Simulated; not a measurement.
# C5H7BGeO: results and run times by method

C5H7BGeO (SMILES O=CC1=[C]([GeH3])BC=C1) has 15 atoms, and is taken here as neutral and with spin multiplicity 1. A run at the r²SCAN-D4/def2-SVP level (165 basis functions) finished in 6.3 s, on 2 threads of an Arm Neoverse V1. Every run below took under ten seconds.

Neighbour distances include: Ge–C 1.94 Å, C–O 1.21 Å, C–C 1.34 to 1.49 Å, B–C 1.56 to 1.59 Å. Single points, run with an electronic-structure code. Each run used 2 threads of an Arm Neoverse V1.

| Method | Basis | Energy (hartree) | HOMO–LUMO gap (eV) | Wall time | Notes |
| --- | --- | --- | --- | --- | --- |
| r²SCAN-D4 | def2-SVP (165 functions) | −2371.07843 | 1.66 | 6.3 s | no search from other starts |
| HF | STO-3G (60 functions) | −2340.99425 | – | 0.73 s |  |

No ratio is drawn from the two times, since the runs differ in settings.

The r²SCAN-D4/def2-SVP run was launched with `dft run input.yaml --threads 2 --pin off --max-ram 5220MiB --events-out events.jsonl --progress --plain --runs-dir runs`.

Times are wall-clock times, each measured once on a shared host, where other jobs can slow it. The times of the program are those of a development build of December 2026. Unless noted, its times include a search for a lower state from other starts. The results hold for the settings shown, and need not be converged.
